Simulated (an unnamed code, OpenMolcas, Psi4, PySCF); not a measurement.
# What PBE and CCSD(T) cost for PH2

PH2 (SMILES [PH2]) has 3 atoms, and is taken here as neutral and with spin multiplicity 4, which need not be its ground state.

Neighbour distances: P–H 1.39 Å. Single points, computed with the unnamed code. Settings: 3-21G (17 functions); unrestricted. Each one ran with 1 thread of an Arm Neoverse V1.

| Method | Energy (hartree) | Correlation energy (hartree) | Wall time | Notes |
| --- | --- | --- | --- | --- |
| PBE | −340.32407 | – | 0.94 s |  |
| SVWN5 | −339.19687 | – | 0.57 s |  |
| r²SCAN | −340.44706 | – | 2.7 s |  |
| HF | −339.88303 | – | 0.12 s |  |
| B3LYP | −340.50888 | – | 1.1 s |  |
| HSE06 | −340.35257 | – | 1.4 s |  |
| ωB97M-V | −340.45159 | – | 9.9 s |  |
| B2PLYP | −340.33395 | – | 1.2 s | 5 frozen orbitals |
| MP2 | −339.92030 | −0.03727 | 0.12 s | 5 frozen orbitals |
| RPA@PBE | −339.97341 | −0.09814 | 1.0 s | 5 frozen orbitals |
| CCSD(T) | −339.93839 | −0.05535 | 0.30 s | 5 frozen orbitals |
| CCSDT | −339.93872 | −0.05568 | 0.91 s | 5 frozen orbitals |
| CCSDT(Q) | −339.93875 | −0.05571 | 1.5 s | 5 frozen orbitals |
| CCSDTQ | −339.93876 | −0.05572 | 11 s | 5 frozen orbitals |
| full CI | −339.93875 | – | 0.44 s | 5 frozen orbitals |

No ratio to PBE is drawn for the higher levels, because of different settings or searches for a lower state. CCSDTQ lies 0.37 millihartree below CCSD(T).

The geometry is the same as above. Single points, run with PySCF 2.14.0. Settings: 6-31G* (22 functions); unrestricted. Each run used 1 thread of an Arm Neoverse V2.

| Method | Energy (hartree) | Correlation energy (hartree) | Dipole (D) | Notes |
| --- | --- | --- | --- | --- |
| PBE | −342.07919 | – | 0.36 |  |
| r²SCAN | −342.22127 | – | 0.22 |  |
| PBE0 | −342.11333 | – | 0.29 |  |
| B2PLYP | −342.09513 | – | – | 5 frozen orbitals |
| MP2 | −341.69911 | −0.06624 | – | 5 frozen orbitals |
| CISD | −341.71884 | −0.08598 | – | 5 frozen orbitals |
| CCSD(T) | −341.72328 | −0.09042 | – | 5 frozen orbitals |
| CCSDT | −341.72407 | −0.09120 | – | 5 frozen orbitals |

No ratio to PBE is drawn for the higher levels, because of a very short run. CCSDT lies 0.79 millihartree below CCSD(T).

Another geometry was used too. Neighbour distances: P–H 1.42 Å. Single points, computed with Psi4 1.11. Settings: cc-pVTZ (62 functions); unrestricted.

| Method | Energy (hartree) | Correlation energy (hartree) | Dipole (D) | Notes |
| --- | --- | --- | --- | --- |
| PBE | −342.12927 | – | 0.03 |  |
| r²SCAN | −342.26932 | – | 0.09 |  |
| HF | −341.68269 | – | 0.11 | also forces |
| ωB97M-V | −342.25140 | – | 0.07 |  |
| B2PLYP | −342.15989 | – | – | 5 frozen orbitals; density fitting for correlation |
| MP2 | −341.79677 | −0.11408 | – | 5 frozen orbitals |
| MP3 | −341.81712 | −0.13443 | – | 5 frozen orbitals |
| CCSD(T) | −341.82780 | −0.14511 | – | 5 frozen orbitals |

MP2 gives 79 % of the correlation energy of CCSD(T).

Neighbour distances: P–H 1.39 Å. Single points, run with OpenMolcas 26.06. Settings: 3-21G (17 functions). Hardware for each run: 1 thread of an Arm Neoverse V2.

| Method | Energy (hartree) | Dipole (D) | Notes |
| --- | --- | --- | --- |
| PBE | −340.32406 | 0.14 | unrestricted |
| r²SCAN | −340.44709 | 0.28 | unrestricted |
| HF | −339.88303 | 0.62 | unrestricted |
| B3LYP | −340.50887 | 0.21 | unrestricted |
| CCSD(T) | −339.93840 | – | 5 frozen orbitals; restricted open-shell |

The CCSD(T)/cc-pVTZ run was launched with `psi4 -n 1 input.dat output.dat`.

Times are wall-clock times, each measured once on a shared host, where other jobs can slow it. The times of the unnamed code are those of a development build of December 2026. Unless noted, its times include a search for a lower state from other starts. Results belong to these settings; their convergence is not shown here.
